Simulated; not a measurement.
# The cost of calculations on MgBOCl

MgBOCl (SMILES O=[B][Mg][Cl]) has 4 atoms, and is taken here as neutral and with spin multiplicity 1. A run at the CCSD(T)/def2-TZVPP level (136 basis functions) needed 5.1 s, on 2 threads of an Arm Neoverse V1.

Neighbour distances: Mg–Cl 2.17 Å, Mg–B 2.21 Å, B–O 1.20 Å. Single points, computed with an electronic-structure code. Hardware for each run: 2 threads of an Arm Neoverse V1.
- PBE0 (def2-TZVPD, 158 functions; also forces): 2.8 s; energy −760.15702 hartree, HOMO–LUMO gap 7.50 eV, dipole 1.62 D
- CCSD(T) (def2-TZVPP, 136 functions; 8 frozen orbitals): 5.1 s; energy −759.59189 hartree, correlation energy −0.74812 hartree

No cost ratio is given, since the runs differ in settings.

Another geometry was used too. Neighbour distances: Mg–Cl 2.10 Å, Mg–B 2.05 Å, B–O 1.19 Å. Single point, computed with an electronic-structure code. Settings: def2-SVP (64 functions); no search from other starts. r²SCAN-D4 took 1.1 s on 2 threads of an Arm Neoverse V1. Result: energy −760.07005 hartree.

The CCSD(T)/def2-TZVPP run was launched with `dft run input.yaml --threads 2 --pin off --max-ram 4350MiB --events-out events.jsonl --progress --plain --runs-dir runs`.

Times are wall-clock times, each measured once on a host shared with other jobs, which makes it rough. The times of the program are those of a development build of December 2026. Unless noted, its times include a search for a lower state from other starts. The results hold for the settings shown, and need not be converged.
